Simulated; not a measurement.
# The cost of calculations on Hf2Ti3N5

The system is a crystal of composition Hf2Ti3N5. A run at the r²SCAN level (10 atoms, 12×12×12 k mesh) took 2.4 min, on 4 threads of an AMD EPYC 7R43 (Zen 3). Every run below took under five minutes.

Cell: 10 atoms, space group R-3m, edges of 12.678 Å, angles of 14.1°, 10.51 Å³ per atom. Single points with forces and stress, run with an electronic-structure code. Settings: no spin polarisation. Each run used 4 threads of an AMD EPYC 7R43 (Zen 3).

| Method | Basis | k mesh | Gap (eV) | Pressure (GPa) | Largest force (eV/Å) | Wall time | Notes |
| --- | --- | --- | --- | --- | --- | --- | --- |
| LDA | PAW, 420 eV | 12×12×12 | none | −14.8 | 0.072 | 82 s | also bands on a path, DOS, Bader charges and populations |
| PBE | PAW, 420 eV | 6×6×6 | none | −0.1 | 0.155 | 3.7 s |  |
| r²SCAN | PAW, 500 eV | 12×12×12 | none | −3.4 | 0.154 | 2.4 min | also bands on a path, DOS, Bader charges, populations and fields on a grid |

No ratio to PBE is drawn for r²SCAN, since the runs differ in settings.

The r²SCAN run was launched with `dft run input.yaml --threads 4 --pin off --max-ram 8192MiB --backend cpu --events-out ev --progress --plain --runs-dir out`.

Times are wall-clock times, each measured once on a host shared with other jobs, which makes it rough. The program was a development build of December 2026, and later builds may differ in speed. Results belong to these settings; their convergence is not shown here.
